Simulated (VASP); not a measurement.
# The cost of calculations on Fe2Tl2O4

The system is a slab of composition Fe2Tl2O4. A run at the r²SCAN level (8 atoms, 3×4×1 k mesh) took 70 min in VASP, with 1 MPI rank on an AMD EPYC (Zen 5).

Cell: 8 atoms, edges of 5.790, 5.445 and 15.547 Å, angles of 90°, 90° and 90.1°. Single points with forces, stress and populations, computed with VASP 6.6.1. Settings: a 3×4×1 k mesh; spin-polarised.

| Method | Basis | Gap (eV) | Largest force (eV/Å) | Net moment (μB) | Wall time | Hardware | Notes |
| --- | --- | --- | --- | --- | --- | --- | --- |
| PBE+U | PAW (Fe, O, Tl_d), 520 eV | none | 2.102 | 1.02 | 14 min | 1 MPI rank, Intel Xeon | U = 4.58 eV on Fe |
| r²SCAN | PAW (Fe, O, Tl_d), 580 eV | none | 2.264 | 7.04 | 70 min | 1 MPI rank, AMD EPYC (Zen 5) |  |

No cost ratio is given, since the runs differ in hardware and settings. The forces show that the atoms are well away from equilibrium. The time of r²SCAN includes a first step with PBE, which took 14 min.

Each step of the r²SCAN run was launched with `mpirun -np 1 vasp_std > vasp.out`.

Each time is the wall time of a single run on a shared host, where other jobs can slow it. The results hold for the settings shown, and need not be converged.
